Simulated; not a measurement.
# The cost of calculations on AlSi46C48

The system is a supercell of composition AlSi46C48 with a charge of +1 per cell. A run at the HSE06 level (95 atoms, 1×1×1 shifted k mesh) took 41 s, on one NVIDIA H100 GPU and 4 threads of an AMD EPYC 7R13 (Zen 3). Every run below took under five minutes.

Cell: 95 atoms, edges of 9.234, 10.663 and 10.076 Å, angles of 90°, 10.44 Å³ per atom. Single point with forces, populations and analysis of states, run with an electronic-structure code. Settings: plane waves to 420 eV with PAW; a 1×1×1 shifted k mesh; no spin polarisation; symmetry off. HSE06 took 41 s on one NVIDIA H100 GPU and 4 threads of an AMD EPYC 7R13 (Zen 3). Result: largest force 0.479 eV/Å.

At one k point in this cell, the results of HSE06 may be off.

Starting cell: 95 atoms, edges of 9.234, 10.663 and 10.076 Å, angles of 90°, 10.44 Å³ per atom. Its atoms' positions may differ from those above. Relaxation of the atoms, run with an electronic-structure code. Further output: populations. Settings: plane waves to 420 eV with PAW; a 1×1×1 shifted k mesh; no spin polarisation; symmetry off. PBEsol took 59 s on 7 threads of an Arm Neoverse V2. Result: gap 0.38 eV.

The HSE06 run was launched with `dft run in.yaml --threads 4 --pin off --max-ram 42750MiB --runs-dir r --events-out ev --progress --plain --backend cuda --devices 0, --max-vram 37GiB`.

Each time is the wall time of a single run on a shared host, where other jobs can slow it. Other jobs may have used the GPU too. The times of the program are those of a development build of December 2026. Gaps lie between the cell's highest filled and lowest empty level on the k mesh. Results belong to these settings; their convergence is not shown here.
